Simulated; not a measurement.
What PBE and CCSD(T) cost for BSi2H7SO

BSi2H7SO has 12 atoms, and is taken here as neutral and with spin multiplicity 1. A run at the CCSD(T)/def2-TZVPP level (286 basis functions) needed 92 s, on 4 threads of an Intel Xeon Platinum 8559C (Emerald Rapids). Every run below took under five minutes.

Neighbour distances include: Si–S 2.24 Å, Si–Si 2.36 Å, Si–O 1.66 Å, B–S 2.02 Å. Single points, run with an electronic-structure code. Each one ran with 4 threads of an Intel Xeon Platinum 8559C (Emerald Rapids).

Method     Basis                       Energy (hartree)  Correlation energy (hartree)  HOMO–LUMO gap (eV)  Dipole (D)  Wall time  Notes
PBE-D4     def2-TZVPP (286 functions)  −1080.99447       –                             4.22                2.95        1.9 s      also forces
r²SCAN-D4  def2-TZVPP (286 functions)  −1081.45017       –                             4.71                3.04        3.1 s      also forces
B3LYP-D4   def2-TZVPP (286 functions)  −1081.66625       –                             5.78                3.08        4.0 s      also forces
PBE0-D4    def2-TZVPP (286 functions)  −1081.09246       –                             6.14                –           2.5 s
ωB97X-V    def2-TZVPP (286 functions)  −1081.39867       –                             10.35               –           6.0 s
B2PLYP     def2-TZVPP (286 functions)  −1081.12801       –                             –                   –           4.8 s      17 frozen orbitals
MP2        def2-QZVPP (534 functions)  −1080.01059       −0.85081                      –                   –           19 s       17 frozen orbitals
CCSD(T)    def2-TZVPP (286 functions)  −1080.01216       −0.88619                      –                   –           92 s       17 frozen orbitals

At the same numerical settings on the same kind of machine, r²SCAN-D4/def2-TZVPP took about 1.6 times as long as PBE-D4/def2-TZVPP, and B3LYP-D4/def2-TZVPP about 2.0 times. No ratio to PBE-D4/def2-TZVPP is drawn for the other higher levels, since the runs differ in settings.

The CCSD(T)/def2-TZVPP run was launched with:
    dft run in.yaml --threads 4 --pin off --events-out ev --progress --plain --max-ram 10444MiB

Each time is the wall time of a single run on a shared host, where other jobs can slow it. The times of the program are those of a development build of December 2026. Unless noted, its times include a search for a lower state from other starts. The results hold for the settings shown, and need not be converged.
